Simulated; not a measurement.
# How long does CCSD(T) take for C2H8AlGa?

C2H8AlGa (SMILES [AlH2][CH2][CH2][GaH2]) has 12 atoms, and is taken here as neutral and with spin multiplicity 1. A run at the CCSD(T)/def2-TZVPP level (264 basis functions) finished in 12 min, on 2 threads of an Arm Neoverse V2.

Neighbour distances include: Ga–C 1.98 Å, Al–C 1.96 Å, C–C 1.53 Å, Ga–H 1.58 Å. Single points, run with an electronic-structure code. Settings: def2-TZVPP (264 functions). Each run used 2 threads of an Arm Neoverse V2.

| Method | Energy (hartree) | Correlation energy (hartree) | HOMO–LUMO gap (eV) | Dipole (D) | Wall time | Notes |
| --- | --- | --- | --- | --- | --- | --- |
| LDA | −2243.41784 | – | 3.15 | – | 2.2 s |  |
| BLYP-D4 | −2248.33130 | – | 3.24 | – | 3.9 s |  |
| B97M-V | −2247.88166 | – | 3.65 | – | 17 s |  |
| r²SCAN-D4 | −2248.20545 | – | 3.79 | 0.06 | 8.5 s | also forces |
| HSE06-D4 | −2247.81781 | – | 4.44 | – | 6.5 s |  |
| PBE0-D4 | −2247.83073 | – | 5.20 | – | 6.0 s |  |
| ωB97X-V | −2248.05923 | – | 9.37 | – | 15 s |  |
| PBE-QIDH | −2247.38794 | – | – | – | 10 s | 16 frozen orbitals |
| RPA@PBE | −2246.64544 | −1.15836 | – | – | 9.5 s | 16 frozen orbitals |
| CCSD(T) | −2246.29071 | −0.74065 | – | – | 12 min | 16 frozen orbitals |

On like hardware and at like settings, PBE-QIDH took about 4.5 times as long as LDA, RPA@PBE about 4.3 times and CCSD(T) about 310 times. No ratio to LDA is drawn for r²SCAN-D4, since the runs differ in settings.

The CCSD(T) run was launched with `dft run in.yaml --threads 2 --pin off --events-out ev --progress --plain --max-ram 4352MiB`.

Each time is the wall time of a single run on a shared host, where other jobs can slow it. The times of the program are those of a development build of December 2026. Unless noted, its times include a search for a lower state from other starts. Results belong to these settings; their convergence is not shown here.
